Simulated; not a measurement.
The cost of calculations on C3H3AlF

C3H3AlF (SMILES C=C=[CH][Al][F]) has 8 atoms, and is taken here as neutral and with spin multiplicity 2. A run at the CCSD(T)/def2-SVP level (89 basis functions) finished in 21 s, on 2 threads of an Intel Xeon Platinum 8259CL (Cascade Lake). Every run below took under a minute.

Neighbour distances: Al–F 1.69 Å, Al–C 1.98 Å, C–C 1.32 Å, C–H 1.10 Å. Single points, computed with an electronic-structure code. Settings: unrestricted. Each one ran with 2 threads of an Intel Xeon Platinum 8259CL (Cascade Lake).

Method   Basis                       Energy (hartree)  Correlation energy (hartree)  Wall time  Notes
MP2      def2-TZVPP (208 functions)  −457.56030        −0.76393                      23 s       9 frozen orbitals
CCSD(T)  def2-SVP (89 functions)     −457.11836        −0.66639                      21 s       9 frozen orbitals

No ratio is drawn from the two times, since the runs differ in settings.

Another geometry was used too. Neighbour distances: Al–F 1.66 Å, Al–C 2.03 Å, C–C 1.29 to 1.30 Å, C–H 1.08 to 1.09 Å. Single point, run with an electronic-structure code. Settings: def2-SVP (89 functions); unrestricted; no search from other starts. r²SCAN-D4 took 3.0 s on 2 threads of an Intel Xeon Platinum 8259CL (Cascade Lake). Result: energy −457.99051 hartree.

The CCSD(T)/def2-SVP run was launched with:
    dft run input.yaml --threads 2 --pin off --max-ram 4350MiB --events-out events.jsonl --progress --plain --runs-dir runs

Times are wall-clock times, each measured once on a shared host, where other jobs can slow it. The program was a development build of December 2026, and later builds may differ in speed. Unless noted, its times include a search for a lower state from other starts. The results hold for the settings shown, and need not be converged.
